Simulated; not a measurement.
# How long does CCSD(T) take for LiCl2?

LiCl2 has 3 atoms, and is taken here as neutral and with spin multiplicity 2. A run at the CCSD(T)/def2-TZVPPD level (124 basis functions) finished in 6.5 s, on 4 threads of an Arm Neoverse V1, building on an earlier run. Every run below took under ten seconds.

Neighbour distances: Li–Cl 2.16 Å. Single points, computed with an electronic-structure code. Settings: unrestricted. Each run used 4 threads of an Arm Neoverse V1.
- PBE-D4 (def2-TZVPD, 109 functions; no search from other starts; started from an earlier run): 3.0 s; energy −927.60333 hartree
- r²SCAN-D4 (def2-TZVPD, 109 functions; no search from other starts; started from an earlier run): 7.5 s; energy −927.93051 hartree
- PBE0-D4 (def2-TZVPD, 109 functions): 8.5 s; energy −927.66598 hartree
- CCSD(T) (def2-TZVPPD, 124 functions; 10 frozen orbitals; no search from other starts; started from an earlier run): 6.5 s; energy −926.97465 hartree, correlation energy −0.45553 hartree

No ratio to PBE-D4/def2-TZVPD is drawn for r²SCAN-D4/def2-TZVPD, PBE0-D4/def2-TZVPD or CCSD(T)/def2-TZVPPD, because of different settings or a start from an earlier run.

The CCSD(T)/def2-TZVPPD run was launched with `dft run in.yaml --threads 4 --pin off --events-out ev --progress --plain --max-ram 3916MiB`.

Each time is the wall time of a single run on a shared host, where other jobs can slow it. The times of the program are those of a development build of December 2026. Unless noted, its times include a search for a lower state from other starts. Results belong to these settings; their convergence is not shown here.
